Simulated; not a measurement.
# The cost of calculations on B6As6

B6As6 has 12 atoms, and is taken here as neutral and with spin multiplicity 1. A run at the CCSD(T)/def2-SVP level (276 basis functions) needed 24 s, on one NVIDIA H100 GPU and 2 threads of an AMD EPYC 7R13 (Zen 3), building on an earlier run. Every run below took under a minute.

Neighbour distances: As–As 2.47 to 2.48 Å, B–As 2.01 to 2.34 Å, B–B 1.75 to 2.05 Å. Single points, computed with an electronic-structure code. Settings: no search from other starts; started from an earlier run. Each one ran with one NVIDIA H100 GPU and 2 threads of an AMD EPYC 7R13 (Zen 3).
- PBE-D4 (def2-SVP, 276 functions): 4.9 s; energy −13560.51920 hartree, HOMO–LUMO gap 1.60 eV
- r²SCAN-D4 (def2-TZVP, 474 functions; density fitting; also forces): 4.6 s; energy −13564.35715 hartree, HOMO–LUMO gap 1.75 eV, dipole 0.86 D
- PBE0-D4 (def2-SVP, 276 functions): 7.5 s; energy −13560.90730 hartree, HOMO–LUMO gap 3.04 eV
- MP2 (def2-TZVP, 474 functions; 60 frozen orbitals): 6.0 s; energy −13555.55796 hartree, correlation energy −2.30104 hartree
- RPA@PBE (def2-TZVP, 474 functions; 60 frozen orbitals): 7.0 s; energy −13556.36324 hartree, correlation energy −3.27052 hartree
- CCSD(T) (def2-SVP, 276 functions; 60 frozen orbitals): 24 s; energy −13553.46370 hartree, correlation energy −2.03095 hartree

No ratio to PBE-D4/def2-SVP is drawn for the higher levels, because of different settings or a start from an earlier run.

The CCSD(T)/def2-SVP run was launched with `dft run in.yaml --threads 2 --pin off --events-out ev --progress --plain --max-ram 32768MiB --backend cuda --devices 0, --max-vram 18GiB`.

Each time is the wall time of a single run on a shared host, where other jobs can slow it. Other jobs may have used the GPU too. The program was a development build of December 2026, and later builds may differ in speed. The results hold for the settings shown, and need not be converged.
